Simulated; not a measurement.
# BeHg2F4: results and run times by method

The system is a crystal of composition BeHg2F4. A run at the r²SCAN level (14 atoms, 4×4×4 k mesh) took 2.6 min, on 1 thread of an Intel Xeon Platinum 8259CL (Cascade Lake). Every run below took under ten minutes.

Cell: 14 atoms, space group P2/c, edges of 6.906, 5.533 and 9.274 Å, angles of 90°, 89.4° and 90°, 25.31 Å³ per atom. Single points with forces and stress, run with an electronic-structure code. Settings: a 4×4×4 k mesh; no spin polarisation. Hardware for each run: 1 thread of an Intel Xeon Platinum 8259CL (Cascade Lake).
- PBE (plane waves to 420 eV with PAW; also bands on a path, DOS, populations and fields on a grid): 6.2 min; gap 2.77 eV, pressure 0.0 GPa, largest force 0.002 eV/Å
- r²SCAN (plane waves to 500 eV with PAW): 2.6 min; gap 3.20 eV, pressure −1.8 GPa, largest force 0.308 eV/Å

No ratio is drawn from the two times, since the runs differ in settings.

The r²SCAN run was launched with `dft run input.yaml --threads 1 --pin off --max-ram 2560MiB --backend cpu --events-out ev --progress --plain --runs-dir out`.

Each time is the wall time of a single run on a shared host, where other jobs can slow it. The times of the program are those of a development build of December 2026. Gaps are read on the k mesh, which can miss the band edges. The results hold for the settings shown, and need not be converged.
